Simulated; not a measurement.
# What PBE0 and B2PLYP cost for HfH3Se3Cl

HfH3Se3Cl has 8 atoms, and is taken here with a charge of −1 and with spin multiplicity 2. A run at the B2PLYP/def2-TZVP level (239 basis functions) finished in 1.7 min, on 4 threads of an Arm Neoverse V1. Every run below took under five minutes.

Neighbour distances: Hf–Se 2.54 to 2.55 Å, Hf–Cl 2.34 Å, Se–H 1.48 Å. Single point, computed with an electronic-structure code. Settings: def2-SVPD (209 functions); unrestricted; no search from other starts; core potential. PBE0 took 32 s on 2 threads of an Arm Neoverse V1. Result: energy −7712.91249 hartree.

Another geometry was used too. Neighbour distances: Hf–Se 2.53 to 2.60 Å, Hf–Cl 2.28 Å, Se–H 1.46 to 1.53 Å. The geometry need not be a minimum. Single point, computed with an electronic-structure code. Settings: def2-TZVP (239 functions); unrestricted; core potential. B2PLYP (32 frozen orbitals) took 1.7 min on 4 threads of an Arm Neoverse V1. Result: energy −7713.56451 hartree.

The B2PLYP/def2-TZVP run was launched with `dft run in.yaml --threads 4 --pin off --events-out ev --progress --plain --max-ram 11315MiB`.

Each time is the wall time of a single run on a host shared with other jobs, which makes it rough. The program was a development build of December 2026, and later builds may differ in speed. Unless noted, its times include a search for a lower state from other starts. Results belong to these settings; their convergence is not shown here.
